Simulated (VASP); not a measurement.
# Ti2Pd2S4 at 2 levels of theory: results, times and hardware

The system is a slab of composition Ti2Pd2S4. A run at the r²SCAN level (8 atoms, 4×5×1 shifted k mesh) finished in 27 min in VASP, with 1 MPI rank on an AMD EPYC 9R45 (Zen 5).

Cell: 8 atoms, edges of 4.362, 3.875 and 19.103 Å, angles of 90°, 90° and 89.9°. Single point with forces and stress, computed with VASP 6.6.1. Settings: plane waves to 520 eV with PAW (Pd, S, Ti_sv); a 4×5×1 shifted k mesh; no spin polarisation. r²SCAN took 27 min with 1 MPI rank on an AMD EPYC 9R45 (Zen 5). Result: no gap, largest force 8.420 eV/Å.

The forces show that the atoms are well away from equilibrium. The time of r²SCAN includes a first step with PBE, which took 5.2 min.

Another structure of this composition: 8 atoms, edges of 4.362, 3.875 and 22.240 Å, angles of 90°, 90° and 89.9°. Single point with forces and stress, run with VASP 6.6.1. Settings: plane waves to 400 eV with PAW (Pd, S, Ti_sv); a 4×5×1 shifted k mesh; no spin polarisation. PBE took 5.8 min with 1 MPI rank on an AMD EPYC (Zen 5). Result: no gap, largest force 8.382 eV/Å.

The forces show that the atoms are well away from equilibrium.

Each step of the r²SCAN run was launched with `mpirun -np 1 vasp_std > vasp.out`.

Times are wall-clock times, each measured once on a shared host, where other jobs can slow it. Results belong to these settings; their convergence is not shown here.
